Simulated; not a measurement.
# W3S6 at 3 levels of theory: results, times and hardware

W3S6 has 9 atoms, and is taken here as neutral and with spin multiplicity 3, which need not be its ground state. A run at the PBE0-D4/def2-TZVP level (342 basis functions) needed 2.6 min, on 4 threads of an AMD EPYC 7R43 (Zen 3). Every run below took under five minutes.

Neighbour distances: W–W 2.25 to 3.05 Å, W–S 2.10 to 2.51 Å, S–S 2.10 Å. Single points, computed with an electronic-structure code. Settings: def2-TZVP (342 functions); unrestricted; no search from other starts; core potential. Hardware for each run: 4 threads of an AMD EPYC 7R43 (Zen 3).
- PBE-D4 (started from an earlier run): 31 s; energy −2589.99251 hartree
- r²SCAN-D4 (started from an earlier run): 2.8 min; energy −2590.78303 hartree
- PBE0-D4: 2.6 min; energy −2589.97682 hartree

No ratio to PBE-D4 is drawn for r²SCAN-D4 or PBE0-D4, because of different settings or a start from an earlier run.

The PBE0-D4 run was launched with `dft run in.yaml --threads 4 --pin off --events-out ev --progress --plain --max-ram 6963MiB`.

Each time is the wall time of a single run on a shared host, where other jobs can slow it. The program was a development build of December 2026, and later builds may differ in speed. The results hold for the settings shown, and need not be converged.
